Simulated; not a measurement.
# C2HFLi at 4 levels of theory: results, times and hardware

C2HFLi (SMILES [CH]=[C+][Li-][F]) has 5 atoms, and is taken here as neutral and with spin multiplicity 2. A run at the CCSD(T)/def2-TZVP level (113 basis functions) finished in 27 s, on 2 threads of an Arm Neoverse V1.

Neighbour distances: C–C 1.20 Å, Li–F 1.59 Å, Li–C 2.05 Å, C–H 1.06 Å. Single points, run with an electronic-structure code. Settings: unrestricted. Each one ran with 2 threads of an Arm Neoverse V1.

| Method | Basis | Energy (hartree) | Wall time | Notes |
| --- | --- | --- | --- | --- |
| r²SCAN-D4 | def2-SVP (56 functions) | −183.80947 | 1.5 s | no search from other starts |
| HF | STO-3G (21 functions) | −180.62565 | 0.34 s |  |

No cost ratio is given, since the runs differ in settings.

Another geometry was used too. Neighbour distances: C–C 1.25 Å, Li–F 1.67 Å, Li–C 1.97 Å, C–H 1.07 Å. Single point, computed with an electronic-structure code. Settings: def2-TZVP (113 functions); unrestricted. CCSD(T) (3 frozen orbitals) took 27 s on 2 threads of an Arm Neoverse V1. Result: energy −183.79116 hartree, correlation energy −0.62148 hartree.

Another geometry was used too. Neighbour distances: C–C 1.24 Å, Li–F 1.67 Å, Li–C 2.04 Å, C–H 1.07 Å. Single point, run with an electronic-structure code. Settings: def2-TZVPD (140 functions); unrestricted. PBE0 took 16 s on 1 thread of an Arm Neoverse V1. Result: energy −183.90799 hartree.

The CCSD(T)/def2-TZVP run was launched with `dft run input.yaml --threads 2 --pin off --max-ram 4350MiB --events-out events.jsonl --progress --plain --runs-dir runs`.

Times are wall-clock times, each measured once on a host shared with other jobs, which makes it rough. The program was a development build of December 2026, and later builds may differ in speed. Unless noted, its times include a search for a lower state from other starts. The results hold for the settings shown, and need not be converged.
